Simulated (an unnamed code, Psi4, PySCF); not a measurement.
# What PBE and CCSD(T) cost for YNH2F2

YNH2F2 (SMILES [NH2][Y]([F])[F]) has 6 atoms, and is taken here as neutral and with spin multiplicity 1. A run at the CCSD(T)/def2-TZVPP level (177 basis functions) took 46 s in the unnamed code, on 4 threads of an Arm Neoverse V1.

Neighbour distances: Y–F 2.01 Å, Y–N 2.13 Å, N–H 1.01 Å. Single points, computed with the unnamed code. Settings: core potential. Each run used 4 threads of an Arm Neoverse V1.

| Method | Basis | Energy (hartree) | Correlation energy (hartree) | HOMO–LUMO gap (eV) | Dipole (D) | Wall time | Notes |
| --- | --- | --- | --- | --- | --- | --- | --- |
| LDA | def2-TZVPP (177 functions) | −292.46191 | – | 3.26 | – | 0.75 s |  |
| revPBE-D4 | def2-TZVPP (177 functions) | −294.25370 | – | 3.27 | – | 1.2 s |  |
| B97M-V | def2-TZVPP (177 functions) | −294.22652 | – | 3.68 | – | 5.5 s |  |
| r²SCAN-D4 | def2-TZVPP (177 functions) | −294.20437 | – | 3.99 | 2.00 | 2.7 s | also forces |
| HSE06-D4 | def2-TZVPP (177 functions) | −294.02109 | – | 4.55 | – | 1.7 s |  |
| LC-ωPBE | def2-TZVPP (177 functions) | −294.18104 | – | 10.06 | – | 1.5 s |  |
| PBE0-D4 | def2-TZVPP (177 functions) | −294.03361 | – | 5.32 | – | 1.5 s |  |
| PBE-QIDH | def2-TZVPP (177 functions) | −293.94798 | – | – | – | 2.7 s | 3 frozen orbitals |
| MP2 | def2-QZVPP (312 functions) | −293.82909 | −1.09958 | – | – | 5.5 s | 3 frozen orbitals |
| RPA@PBE | def2-TZVPP (177 functions) | −294.12754 | −1.47534 | – | – | 3.0 s | 3 frozen orbitals |
| CCSD(T) | def2-TZVPP (177 functions) | −293.73270 | −1.02050 | – | – | 46 s | 3 frozen orbitals |

With matching settings and hardware, PBE-QIDH/def2-TZVPP took about 2.2 times as long as revPBE-D4/def2-TZVPP, RPA@PBE/def2-TZVPP about 2.4 times and CCSD(T)/def2-TZVPP about 37 times. No ratio to revPBE-D4/def2-TZVPP is drawn for r²SCAN-D4/def2-TZVPP or MP2/def2-QZVPP, since the runs differ in settings.

Neighbour distances: Y–F 2.01 Å, Y–N 2.13 Å, N–H 1.01 Å. Single points, run with PySCF 2.14.0. Settings: def2-TZVPP (177 functions); core potential. Hardware for each run: 1 thread of an Arm Neoverse V2.

| Method | Energy (hartree) | Correlation energy (hartree) | HOMO–LUMO gap (eV) | Dipole (D) | Notes |
| --- | --- | --- | --- | --- | --- |
| PBE-D4 | −294.05274 | – | 3.23 | 2.02 |  |
| r²SCAN-D4 | −294.20437 | – | 3.99 | 2.01 |  |
| ωB97M-V | −294.15542 | – | 8.93 | 1.95 | density fitting with def2-universal-jkfit |
| B2PLYP | −294.07602 | – | – | – | 3 frozen orbitals |
| MP2 | −293.69559 | −0.98340 | – | – | 3 frozen orbitals |

No ratio to PBE-D4 is drawn for the higher levels, since the runs differ in settings.

Neighbour distances: Y–F 2.01 Å, Y–N 2.13 Å, N–H 1.01 Å. Single points, run with Psi4 1.11. Settings: density fitting; core potential. Each run used 2 threads of an Intel Xeon 6975P-C (Granite Rapids).

| Method | Basis | Energy (hartree) | Correlation energy (hartree) | HOMO–LUMO gap (eV) | Dipole (D) | Notes |
| --- | --- | --- | --- | --- | --- | --- |
| PBE-D4 | def2-TZVPP (177 functions) | −294.05279 | – | 3.23 | 2.04 |  |
| r²SCAN-D4 | def2-TZVPP (177 functions) | −294.20443 | – | 3.98 | 2.03 |  |
| ωB97M-V | def2-TZVPP (177 functions) | −294.15538 | – | 8.96 | 1.96 |  |
| MP2 | def2-QZVPP (312 functions) | −293.82883 | −1.09934 | – | – | 3 frozen orbitals; density fitting for correlation |
| CCSD(T) | def2-TZVPP (177 functions) | −293.73326 | −1.02108 | – | – | 3 frozen orbitals; density fitting for correlation |

No ratio to PBE-D4/def2-TZVPP is drawn for the higher levels, since the runs differ in settings.

The CCSD(T)/def2-TZVPP (unnamed code) run was launched with `dft run in.yaml --threads 4 --pin off --events-out ev --progress --plain --max-ram 10444MiB`.

Each time is the wall time of a single run on a shared host, where other jobs can slow it. The times of the unnamed code are those of a development build of December 2026. Unless noted, its times include a search for a lower state from other starts. The results hold for the settings shown, and need not be converged.
